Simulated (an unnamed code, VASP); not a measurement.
Ti2Al30N32 at 2 levels of theory: results, times and hardware

The system is a supercell of composition Ti2Al30N32. A run at the HSE06 level (64 atoms, 1×1×1 shifted k mesh) needed 65 s in the unnamed code, on 8 threads of an Intel Xeon 6975P-C (Granite Rapids).

Cell: 64 atoms, edges of 8.755 Å, angles of 90°, 10.49 Å³ per atom. Single point with forces, populations and analysis of states, computed with the unnamed code. Settings: plane waves to 420 eV with PAW; a 1×1×1 shifted k mesh; no spin polarisation; symmetry off. HSE06 took 65 s on 8 threads of an Intel Xeon 6975P-C (Granite Rapids). Result: gap 0.54 eV, largest force 0.153 eV/Å.

At one k point in this cell, the results of HSE06 may be off.

Cell: 64 atoms, edges of 8.755 Å, angles of 90°, 10.49 Å³ per atom. Its atoms' positions may differ from those above. Single point with forces, stress and fields on a grid, computed with VASP 6.6.1. Settings: plane waves to 520 eV with PAW (Al, N, Ti_sv); a 1×1×1 shifted k mesh; no spin polarisation; symmetry off; PBEsol. Result: gap 0.17 eV, pressure 2.0 GPa, largest force 0.393 eV/Å.

A busy host probably lengthened the run of PBEsol.

The HSE06 run was launched with:
    dft run in.yaml --threads 8 --pin off --max-ram 13300MiB --runs-dir r --events-out ev --progress --plain

Each time is the wall time of a single run on a shared host, where other jobs can slow it. The unnamed code was a development build of December 2026, and later builds may differ in speed. Gaps lie between the cell's highest filled and lowest empty level on the k mesh. The 1×1×1 mesh is coarse, and a denser one would cost more. The results hold for the settings shown, and need not be converged.
